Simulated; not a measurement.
# Li6N3: results and run times by method

Li6N3 has 9 atoms, and is taken here with a charge of −1 and with spin multiplicity 1. A run at the CCSD(T)/def2-TZVPD level (213 basis functions) needed 9.3 min, on 4 threads of an Arm Neoverse V2, building on an earlier run.

Neighbour distances: N–N 1.17 Å, Li–N 1.82 to 2.13 Å, Li–Li 2.45 to 3.13 Å. Single points, computed with an electronic-structure code. Settings: def2-TZVPD (213 functions); no search from other starts; started from an earlier run. Each one ran with 4 threads of an Arm Neoverse V2.
- PBE-D4 (also forces): 2.8 s; energy −209.23528 hartree, HOMO–LUMO gap 0.16 eV
- r²SCAN-D4: 5.5 s; energy −209.41981 hartree, HOMO–LUMO gap 0.25 eV
- BHLYP-D4: 4.1 s; energy −209.40243 hartree, HOMO–LUMO gap 1.46 eV
- PBE0-D4: 4.7 s; energy −209.22498 hartree, HOMO–LUMO gap 0.88 eV
- ωB97X-V: 15 s; energy −209.41101 hartree, HOMO–LUMO gap 2.83 eV
- CCSD(T) (3 frozen orbitals): 9.3 min; energy −209.12761 hartree, correlation energy −1.01417 hartree

No ratio to PBE-D4 is drawn for the higher levels, since the runs differ in settings. The highest filled level lies above zero in at least one run, where the extra charge is then held only by the finite basis. The T1 diagnostic reaches 0.049, so coupled cluster is less dependable here than usual.

The CCSD(T) run was launched with `dft run in.yaml --threads 4 --pin off --events-out ev --progress --plain --max-ram 3916MiB`.

Times are wall-clock times, each measured once on a host shared with other jobs, which makes it rough. The times of the program are those of a development build of December 2026. Results belong to these settings; their convergence is not shown here.
